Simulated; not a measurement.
# TaH2F5: results and run times by method

TaH2F5 has 8 atoms, and is taken here as neutral and with spin multiplicity 1. A geometry optimisation at the B3LYP/def2-SVP level (112 basis functions) needed 21 s, on 2 threads of an Arm Neoverse V2. Every run below took under a minute.

Neighbour distances at the start: Ta–F 1.86 to 1.90 Å, H–H 0.72 Å. No bond of normal length joins TaF5 and H2, which come within 2.13 Å. Geometry optimisation, computed with an electronic-structure code. Settings: def2-SVP (112 functions); core potential. B3LYP took 21 s on 2 threads of an Arm Neoverse V2. Result: energy −557.38256 hartree, dipole 0.14 D.

Neighbour distances at the start: Ta–F 1.86 to 1.91 Å, H–H 0.72 Å. No bond of normal length joins TaF5 and H2, which come within 2.13 Å. Geometry optimisation, run with an electronic-structure code. Settings: def2-SVP (112 functions); core potential. PBE-D4 took 16 s on 2 threads of an Arm Neoverse V2. Result: energy −556.93782 hartree, dipole 0.17 D.

The B3LYP run was launched with `dft run input.yaml --threads 2 --pin off --max-ram 3072MiB --backend cpu --events-out ev --progress --plain --runs-dir out`.

Times are wall-clock times, each measured once on a host shared with other jobs, which makes it rough. The times of the program are those of a development build of December 2026. Unless noted, its times include a search for a lower state from other starts. The results hold for the settings shown, and need not be converged.
